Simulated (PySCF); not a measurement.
# How long does PBE0 take for Si3H8SO?

Si3H8SO (SMILES [SiH3]O[SiH2]S[SiH3]) has 13 atoms, and is taken here as neutral and with spin multiplicity 1. A TDDFT calculation at the PBE0/def2-SVPD level (186 basis functions) needed 22 s in PySCF, on 1 thread of an Arm Neoverse V1. Every run below took under a minute.

Neighbour distances: Si–S 2.14 Å, Si–O 1.61 to 1.63 Å, Si–H 1.45 to 1.46 Å. TDDFT calculations with polarisability, computed with PySCF 2.14.0 (with in-house routines). Settings: density fitting. Each one ran with 1 thread of an Arm Neoverse V1.
- PW91 (6-311+G(2d,p), 215 functions; 6 singlets and 5 triplets; Tamm–Dancoff): 32 s; lowest singlet excitation 5.06 eV, HOMO–LUMO gap 4.97 eV
- PBE0 (def2-SVPD, 186 functions; 6 singlets and 2 triplets): 22 s; lowest singlet excitation 5.98 eV, HOMO–LUMO gap 7.15 eV

No ratio is drawn from the two times, since the runs differ in settings.

Each time is the wall time of a single run on a shared host, where other jobs can slow it. The results hold for the settings shown, and need not be converged.
